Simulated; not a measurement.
# V2: results and run times by method

V2 has 2 atoms, and is taken here with a charge of +1 and with spin multiplicity 2. A run at the B2PLYP/def2-TZVPP level (128 basis functions) finished in 94 s, on 2 threads of an AMD EPYC 7R13 (Zen 3). Every run below took under five minutes.

Neighbour distances: V–V 1.69 Å. Single points, run with an electronic-structure code. Settings: def2-TZVPP (128 functions); unrestricted. Each run used 2 threads of an AMD EPYC 7R13 (Zen 3).
- PBE-D4: 31 s; energy −1887.23505 hartree
- r²SCAN-D4: 86 s; energy −1887.58669 hartree
- B3LYP-D4: 1.7 min; energy −1887.66281 hartree
- PBE0-D4: 59 s; energy −1887.19836 hartree
- ωB97M-V: 2.2 min; energy −1887.47824 hartree
- B2PLYP (10 frozen orbitals): 94 s; energy −1887.29230 hartree

No ratio to PBE-D4 is drawn for the higher levels, because of searches for a lower state. ⟨S²⟩ of the unrestricted determinant reaches 2.55, against 0.75 for a pure spin state.

The B2PLYP run was launched with `dft run in.yaml --threads 2 --pin off --events-out ev --progress --plain --max-ram 20480MiB --backend cpu`.

Times are wall-clock times, each measured once on a host shared with other jobs, which makes it rough. The times of the program are those of a development build of December 2026. Unless noted, its times include a search for a lower state from other starts. Results belong to these settings; their convergence is not shown here.
